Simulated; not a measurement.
# The cost of calculations on Be8O8

Be8O8 has 16 atoms, and is taken here with a charge of +1 and with spin multiplicity 2. A run at the PBE0-D4/def2-TZVP level (400 basis functions) needed 2.7 min, on 4 threads of an Intel Xeon Platinum 8259CL (Cascade Lake), building on an earlier run. Every run below took under five minutes.

Neighbour distances: Be–O 1.42 to 1.68 Å, Be–Be 2.19 to 2.30 Å. Single points, run with an electronic-structure code. Settings: def2-TZVP (400 functions); unrestricted; no search from other starts; started from an earlier run. Hardware for each run: 4 threads of an Intel Xeon Platinum 8259CL (Cascade Lake).

| Method | Energy (hartree) | Wall time | Notes |
| --- | --- | --- | --- |
| PBE-D4 | −719.89169 | 22 s | also forces |
| r²SCAN-D4 | −720.40645 | 63 s |  |
| PBE0-D4 | −719.88531 | 2.7 min |  |

No ratio to PBE-D4 is drawn for r²SCAN-D4 or PBE0-D4, since the runs differ in settings.

The PBE0-D4 run was launched with `dft run in.yaml --threads 4 --pin off --events-out ev --progress --plain --max-ram 6963MiB`.

Times are wall-clock times, each measured once on a host shared with other jobs, which makes it rough. The times of the program are those of a development build of December 2026. The results hold for the settings shown, and need not be converged.
